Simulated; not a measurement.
BSiH4: results and run times by method

BSiH4 (SMILES [BH].[SiH3-]) has 6 atoms, and is taken here with a charge of −1 and with spin multiplicity 1. A run at the CCSD(T)/aug-cc-pVDZ level (86 basis functions) finished in 7.8 s, on 1 thread of an Intel Xeon at 2.5 GHz (Skylake/Cascade Lake).

Neighbour distances: Si–H 1.55 Å, B–H 1.23 Å. No bond of normal length joins BH and SiH3, which come within 2.71 Å. Single points, run with an electronic-structure code. Settings: aug-cc-pVDZ (86 functions). Each run used 1 thread of an Intel Xeon at 2.5 GHz (Skylake/Cascade Lake).

Method           Energy (hartree)  Correlation energy (hartree)  Wall time  Notes
PBE-D4           −316.37056        –                             4.8 s
SVWN5            −315.06983        –                             2.6 s
r²SCAN+rVV10     −316.47741        –                             9.3 s
HF               −315.76713        –                             1.5 s
B3LYP            −316.60751        –                             3.3 s
r²SCAN50-D3(BJ)  −316.50749        –                             5.1 s
ωB97M-V          −316.52152        –                             11 s
B2PLYP           −316.40594        –                             6.3 s      6 frozen orbitals
MP2              −315.96266        −0.19552                      2.5 s      6 frozen orbitals
RPA@PBE          −316.17724        −0.44817                      12 s       6 frozen orbitals
CCSD(T)          −316.02648        −0.25935                      7.8 s      6 frozen orbitals

At the same numerical settings on the same kind of machine, B2PLYP took about 1.2 times as long as r²SCAN50-D3(BJ). No ratio to r²SCAN50-D3(BJ) is drawn for MP2, RPA@PBE or CCSD(T), because of different settings or searches for a lower state. MP2 gives 75 % of the correlation energy of CCSD(T).

The CCSD(T) run was launched with:
    dft run molecule.yaml --threads 1 --pin off --max-ram 2610MiB --events-out events.jsonl --progress --plain --runs-dir runs

Each time is the wall time of a single run on a shared host, where other jobs can slow it. The times of the program are those of a development build of December 2026. Unless noted, its times include a search for a lower state from other starts. Results belong to these settings; their convergence is not shown here.
